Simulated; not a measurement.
# C3H3Si: results and run times by method

C3H3Si has 7 atoms, and is taken here with a charge of −1 and with spin multiplicity 1. A run at the CCSD(T)/def2-TZVPPD level (210 basis functions) took 29 s, on 2 threads of an Intel Xeon 6975P-C (Granite Rapids). Every run below took under a minute.

Neighbour distances: Si–C 1.73 to 1.89 Å, C–C 1.34 Å, C–H 1.09 Å. Single points, run with an electronic-structure code. Settings: def2-TZVPPD (210 functions). Each one ran with 2 threads of an Intel Xeon 6975P-C (Granite Rapids).
- PBE-D4: 1.4 s; energy −405.19950 hartree
- r²SCAN-D4: 2.5 s; energy −405.39108 hartree
- B3LYP-D4: 2.0 s; energy −405.52837 hartree
- PBE0-D4: 1.6 s; energy −405.22147 hartree, HOMO–LUMO gap 3.07 eV
- ωB97M-V: 6.0 s; energy −405.41786 hartree
- CCSD(T) (8 frozen orbitals): 29 s; energy −404.79142 hartree, correlation energy −0.65984 hartree

With matching settings and hardware, r²SCAN-D4 took about 1.8 times as long as PBE-D4, ωB97M-V about 4.1 times and CCSD(T) about 20 times. The T1 diagnostic reaches 0.051, so coupled cluster is less dependable here than usual.

The CCSD(T) run was launched with `dft run in.yaml --threads 2 --pin off --events-out ev --progress --plain --max-ram 4352MiB`.

Each time is the wall time of a single run on a host shared with other jobs, which makes it rough. The times of the program are those of a development build of December 2026. Unless noted, its times include a search for a lower state from other starts. The results hold for the settings shown, and need not be converged.
